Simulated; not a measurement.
# How long does r²SCAN take for ZnGaSi2H3?

ZnGaSi2H3 has 7 atoms, and is taken here as neutral and with spin multiplicity 1. A run at the r²SCAN-D4/def2-SVP level (114 basis functions) needed 1.4 s, on 2 threads of an Intel Xeon 6975P-C (Granite Rapids).

Neighbour distances include: Zn–Ga 2.90 Å, Ga–Si 2.80 Å, Zn–Si 2.48 Å, Si–Si 2.24 Å. No bond of normal length joins ZnGaSi2H2 and H, which come within 2.10 Å. Single points, run with an electronic-structure code. Each one ran with 2 threads of an Intel Xeon 6975P-C (Granite Rapids).

| Method | Basis | Energy (hartree) | HOMO–LUMO gap (eV) | Wall time | Notes |
| --- | --- | --- | --- | --- | --- |
| r²SCAN-D4 | def2-SVP (114 functions) | −4284.15522 | 0.88 | 1.4 s | no search from other starts |
| HF | STO-3G (57 functions) | −4230.85850 | – | 2.6 s |  |

No ratio is drawn from the two times, since the runs differ in settings.

The r²SCAN-D4/def2-SVP run was launched with `dft run input.yaml --threads 2 --pin off --max-ram 4350MiB --events-out events.jsonl --progress --plain --runs-dir runs`.

Each time is the wall time of a single run on a host shared with other jobs, which makes it rough. The times of the program are those of a development build of December 2026. Unless noted, its times include a search for a lower state from other starts. The results hold for the settings shown, and need not be converged.
